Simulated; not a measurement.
# How long does PBE0 take for C3H6N?

C3H6N has 10 atoms, and is taken here with a charge of +1 and with spin multiplicity 1. A geometry optimisation at the PBE0-D4/def2-SVP level (86 basis functions) needed 51 s, on 2 threads of an Intel Xeon Platinum 8488C (Sapphire Rapids). Every run below took under a minute.

Neighbour distances at the start: C–N 1.23 to 1.24 Å, C–C 1.47 Å, C–H 0.89 to 1.09 Å. Geometry optimisation, computed with an electronic-structure code. Settings: def2-SVP (86 functions); unrestricted. PBE0-D4 took 51 s on 2 threads of an Intel Xeon Platinum 8488C (Sapphire Rapids). Result: energy −172.05004 hartree.

Neighbour distances at the start: C–N 1.31 to 1.39 Å, C–C 1.38 Å, C–H 0.68 to 1.11 Å. Geometry optimisation, run with an electronic-structure code. Settings: def2-SVP (86 functions). PBE-D4 took 28 s on 2 threads of an Arm Neoverse V1. Result: energy −172.03676 hartree.

The PBE0-D4 run was launched with `dft run input.yaml --threads 2 --pin off --max-ram 3072MiB --backend cpu --events-out ev --progress --plain --runs-dir out`.

Each time is the wall time of a single run on a shared host, where other jobs can slow it. The times of the program are those of a development build of December 2026. Unless noted, its times include a search for a lower state from other starts. Results belong to these settings; their convergence is not shown here.
